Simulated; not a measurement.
# H2TeBr at 10 levels of theory: results, times and hardware

H2TeBr has 4 atoms, and is taken here with a charge of −1 and with spin multiplicity 1. A run at the CCSD(T)/def2-TZVPPD level (150 basis functions) finished in 9.5 s, on 2 threads of an Intel Xeon 6975P-C (Granite Rapids).

Neighbour distances: Te–Br 3.19 Å, Te–H 1.65 to 1.71 Å. Single points, computed with an electronic-structure code. Settings: core potential. Each run used 2 threads of an Intel Xeon 6975P-C (Granite Rapids).

| Method | Basis | Energy (hartree) | Correlation energy (hartree) | HOMO–LUMO gap (eV) | Wall time | Notes |
| --- | --- | --- | --- | --- | --- | --- |
| BLYP-D4 | def2-TZVPPD (150 functions) | −2843.44353 | – | – | 1.1 s |  |
| PBE-D4 | def2-TZVPPD (150 functions) | −2843.07180 | – | – | 0.90 s |  |
| B97M-V | def2-TZVPPD (150 functions) | −2842.99573 | – | – | 2.8 s |  |
| r²SCAN-D4 | def2-TZVPPD (150 functions) | −2843.55548 | – | – | 1.5 s |  |
| HSE06-D4 | def2-TZVPPD (150 functions) | −2843.18117 | – | – | 1.6 s |  |
| PBE0-D4 | def2-TZVPPD (150 functions) | −2843.17901 | – | 4.77 | 1.4 s |  |
| ωB97M-V | def2-TZVPPD (150 functions) | −2843.28420 | – | – | 3.9 s |  |
| B2PLYP | def2-TZVPPD (150 functions) | −2842.90355 | – | – | 2.6 s | 13 frozen orbitals |
| MP2 | def2-QZVPPD (255 functions) | −2841.95134 | −1.25339 | – | 5.5 s | 13 frozen orbitals |
| CCSD(T) | def2-TZVPPD (150 functions) | −2841.43435 | −0.78699 | – | 9.5 s | 13 frozen orbitals |

On like hardware and at like settings, ωB97M-V/def2-TZVPPD took about 3.5 times as long as BLYP-D4/def2-TZVPPD, B2PLYP/def2-TZVPPD about 2.4 times and CCSD(T)/def2-TZVPPD about 8.6 times. No ratio to BLYP-D4/def2-TZVPPD is drawn for MP2/def2-QZVPPD, since the runs differ in settings.

The CCSD(T)/def2-TZVPPD run was launched with `dft run in.yaml --threads 2 --pin off --events-out ev --progress --plain --max-ram 5222MiB`.

Times are wall-clock times, each measured once on a host shared with other jobs, which makes it rough. The times of the program are those of a development build of December 2026. Unless noted, its times include a search for a lower state from other starts. Results belong to these settings; their convergence is not shown here.
